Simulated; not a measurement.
# The cost of calculations on C2H10GeSi

C2H10GeSi (SMILES [CH3][GeH]([CH3])[SiH3]) has 14 atoms, and is taken here as neutral and with spin multiplicity 1. A run at the CCSD(T)/def2-TZVPP level (292 basis functions) finished in 4.4 s, on one NVIDIA H100 GPU and 2 threads of an AMD EPYC 7R13 (Zen 3). Every run below took under ten seconds.

Neighbour distances include: Ge–Si 2.38 Å, Ge–C 1.96 Å, Ge–H 1.55 Å, Si–H 1.49 Å. Single points, run with an electronic-structure code. Hardware for each run: one NVIDIA H100 GPU and 2 threads of an AMD EPYC 7R13 (Zen 3).

| Method | Basis | Energy (hartree) | Correlation energy (hartree) | HOMO–LUMO gap (eV) | Dipole (D) | Wall time | Notes |
| --- | --- | --- | --- | --- | --- | --- | --- |
| PBE-D4 | def2-TZVPP (292 functions) | −2448.18776 | – | 6.31 | 0.98 | 2.7 s | also forces |
| r²SCAN-D4 | def2-TZVPP (292 functions) | −2448.68686 | – | 6.89 | 0.96 | 2.8 s | also forces |
| PBE0-D4 | def2-TZVPP (292 functions) | −2448.29379 | – | 8.19 | – | 2.8 s |  |
| ωB97M-V | def2-TZVPP (292 functions) | −2448.56522 | – | 11.78 | 0.89 | 6.5 s | also forces |
| ωB97X-V | def2-TZVPP (292 functions) | −2448.51758 | – | 12.32 | – | 6.0 s |  |
| B2PLYP | def2-TZVPP (292 functions) | −2448.19791 | – | – | – | 4.3 s | 16 frozen orbitals |
| MP2 | def2-QZVPP (573 functions) | −2447.01354 | −1.05170 | – | – | 6.0 s | 16 frozen orbitals |
| CCSD(T) | def2-TZVPP (292 functions) | −2446.75046 | −0.84301 | – | – | 4.4 s | 16 frozen orbitals |

No ratio to PBE-D4/def2-TZVPP is drawn for the higher levels, because of different settings or a GPU on a shared host.

Another geometry was used too. Neighbour distances include: Ge–Si 2.38 Å, Ge–C 1.96 Å, Ge–H 1.55 Å, Si–H 1.50 Å. Single points, run with an electronic-structure code. Settings: def2-TZVP (207 functions); no search from other starts; started from an earlier run. Each one ran with 4 threads of an Intel Xeon at 2.5 GHz.

| Method | Energy (hartree) | Correlation energy (hartree) | HOMO–LUMO gap (eV) | Wall time | Notes |
| --- | --- | --- | --- | --- | --- |
| PBE-D4 | −2448.18492 | – | 6.31 | 3.9 s |  |
| RPA@PBE | −2447.09717 | −1.25555 | – | 8.0 s | 16 frozen orbitals |

No ratio is drawn from the two times, because of a start from an earlier run.

The CCSD(T)/def2-TZVPP run was launched with `dft run in.yaml --threads 2 --pin off --events-out ev --progress --plain --max-ram 22528MiB --backend cuda --devices 0, --max-vram 18GiB`.

Times are wall-clock times, each measured once on a host shared with other jobs, which makes it rough. Other jobs may have used the GPU too. The times of the program are those of a development build of December 2026. Unless noted, its times include a search for a lower state from other starts. The results hold for the settings shown, and need not be converged.
